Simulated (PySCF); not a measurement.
The cost of calculations on C10H16

C10H16 (SMILES C1CC(C2CC3CC2C3)C1) has 26 atoms, and is taken here as neutral and with spin multiplicity 1. An NMR calculation at the PBE0/pcSseg-1 level (250 basis functions) finished in 60 s in PySCF, on 1 thread of an Arm Neoverse V1.

Neighbour distances: C–C 1.52 to 1.55 Å, C–H 1.09 Å. NMR calculation, run with PySCF 2.14.0 (with in-house routines). Settings: pcSseg-1 (250 functions); density fitting; continuum solvent, chloroform. PBE0 took 60 s on 1 thread of an Arm Neoverse V1. Result: mean C shielding 151.5 ppm, mean H shielding 29.95 ppm, HOMO–LUMO gap 9.51 eV.

Another geometry was used too. Neighbour distances: C–C 1.53 to 1.55 Å, C–H 1.09 to 1.10 Å. NMR calculation, computed with PySCF 2.14.0 (with in-house routines). Settings: pcSseg-1 (250 functions); density fitting; continuum solvent, dimethylsulfoxide. BP86 took 48 s on 1 thread of an Arm Neoverse V1. Result: mean C shielding 144.8 ppm, mean H shielding 29.61 ppm, HOMO–LUMO gap 7.35 eV.

Each time is the wall time of a single run on a shared host, where other jobs can slow it. The results hold for the settings shown, and need not be converged.
